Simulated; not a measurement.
# CH5F2GeN: results and run times by method

CH5F2GeN (SMILES [CH3][Ge]([NH2])([F])[F]) has 10 atoms, and is taken here as neutral and with spin multiplicity 1. A run at the CCSD(T)/def2-TZVPP level (242 basis functions) took 5.0 min, on 4 threads of an Arm Neoverse V1. Every run below took under ten minutes.

Neighbour distances include: Ge–F 1.73 to 1.74 Å, Ge–N 1.80 Å, Ge–C 1.92 Å, N–H 1.01 Å. Single points, computed with an electronic-structure code. Hardware for each run: 4 threads of an Arm Neoverse V1.

| Method | Basis | Energy (hartree) | Correlation energy (hartree) | HOMO–LUMO gap (eV) | Dipole (D) | Wall time | Notes |
| --- | --- | --- | --- | --- | --- | --- | --- |
| LDA | def2-TZVPP (242 functions) | −2367.54434 | – | 6.02 | – | 1.4 s |  |
| BLYP-D4 | def2-TZVPP (242 functions) | −2372.81881 | – | 5.86 | – | 2.2 s |  |
| B97M-V | def2-TZVPP (242 functions) | −2372.33937 | – | 6.68 | – | 10 s |  |
| r²SCAN-D4 | def2-TZVPP (242 functions) | −2372.66629 | – | 6.96 | 2.98 | 5.5 s | also forces |
| HSE06-D4 | def2-TZVPP (242 functions) | −2372.23457 | – | 7.71 | – | 3.8 s |  |
| PBE0-D4 | def2-TZVPP (242 functions) | −2372.24766 | – | 8.49 | – | 3.3 s |  |
| r²SCANh-D4 | def2-TZVPP (242 functions) | −2372.64295 | – | 7.84 | – | 6.0 s |  |
| PBE-QIDH | def2-TZVPP (242 functions) | −2371.88641 | – | – | – | 6.5 s | 13 frozen orbitals |
| MP2 | def2-QZVPP (467 functions) | −2371.26805 | −1.48229 | – | – | 29 s | 13 frozen orbitals |
| RPA@PBE | def2-TZVPP (242 functions) | −2371.40921 | −1.75629 | – | – | 5.5 s | 13 frozen orbitals |
| CCSD(T) | def2-TZVPP (242 functions) | −2370.92775 | −1.19849 | – | – | 5.0 min | 13 frozen orbitals |

At the same numerical settings on the same kind of machine, PBE-QIDH/def2-TZVPP took about 4.8 times as long as LDA/def2-TZVPP, RPA@PBE/def2-TZVPP about 4.1 times and CCSD(T)/def2-TZVPP about 220 times. No ratio to LDA/def2-TZVPP is drawn for r²SCAN-D4/def2-TZVPP or MP2/def2-QZVPP, since the runs differ in settings.

The CCSD(T)/def2-TZVPP run was launched with `dft run in.yaml --threads 4 --pin off --events-out ev --progress --plain --max-ram 10444MiB`.

Each time is the wall time of a single run on a host shared with other jobs, which makes it rough. The program was a development build of December 2026, and later builds may differ in speed. Unless noted, its times include a search for a lower state from other starts. Results belong to these settings; their convergence is not shown here.
